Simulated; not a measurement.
# Timings for CHBr2: PBE, CCSD(T) and more

CHBr2 has 4 atoms, and is taken here with a charge of +1 and with spin multiplicity 1. A run at the CCSD(T)/def2-TZVPP level (141 basis functions) needed 87 s, on 2 threads of an Intel Xeon Platinum 8259CL (Cascade Lake). Every run below took under five minutes.

Neighbour distances: Br–Br 2.48 Å, C–Br 1.79 Å, Br–H 1.48 Å. Single points, run with an electronic-structure code. Settings: def2-TZVPP (141 functions). Each one ran with 2 threads of an Intel Xeon Platinum 8259CL (Cascade Lake).
- PBE-D4: 4.7 s; energy −5185.60512 hartree
- r²SCAN-D4: 9.0 s; energy −5186.35291 hartree
- B3LYP-D4: 2.8 s; energy −5186.46155 hartree
- PBE0-D4: 2.3 s; energy −5185.75306 hartree, HOMO–LUMO gap 2.62 eV
- ωB97M-V: 7.0 s; energy −5186.07582 hartree
- CCSD(T) (19 frozen orbitals): 87 s; energy −5183.42326 hartree, correlation energy −0.78578 hartree

At the same numerical settings on the same kind of machine, r²SCAN-D4 took about 1.9 times as long as PBE-D4, ωB97M-V about 1.5 times and CCSD(T) about 18 times.

The CCSD(T) run was launched with `dft run in.yaml --threads 2 --pin off --events-out ev --progress --plain --max-ram 4352MiB`.

Times are wall-clock times, each measured once on a shared host, where other jobs can slow it. The program was a development build of December 2026, and later builds may differ in speed. Unless noted, its times include a search for a lower state from other starts. Results belong to these settings; their convergence is not shown here.
